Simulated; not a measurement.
# How long does PBE0 take for AuSn9?

AuSn9 has 10 atoms, and is taken here with a charge of +1 and with spin multiplicity 1. A run at the PBE0-D4/def2-SVP level (266 basis functions) finished in 44 s, on 6 threads of an AMD EPYC, building on an earlier run.

Neighbour distances: Au–Sn 2.73 to 2.84 Å, Sn–Sn 2.89 to 3.37 Å. Single points, computed with an electronic-structure code. Settings: def2-SVP (266 functions); no search from other starts; core potential; started from an earlier run. Each run used 6 threads of an AMD EPYC.

| Method | Energy (hartree) | HOMO–LUMO gap (eV) | Wall time | Notes |
| --- | --- | --- | --- | --- |
| PBE-D4 | −2064.75842 | 1.32 | 20 s | also forces |
| r²SCAN-D4 | −2065.44526 | 1.46 | 41 s |  |
| PBE0-D4 | −2064.74493 | 2.39 | 44 s |  |

No ratio to PBE-D4 is drawn for r²SCAN-D4 or PBE0-D4, since the runs differ in settings.

The PBE0-D4 run was launched with `dft run in.yaml --threads 6 --pin off --events-out ev --progress --plain --max-ram 7833MiB`.

Each time is the wall time of a single run on a shared host, where other jobs can slow it. The times of the program are those of a development build of December 2026. The results hold for the settings shown, and need not be converged.
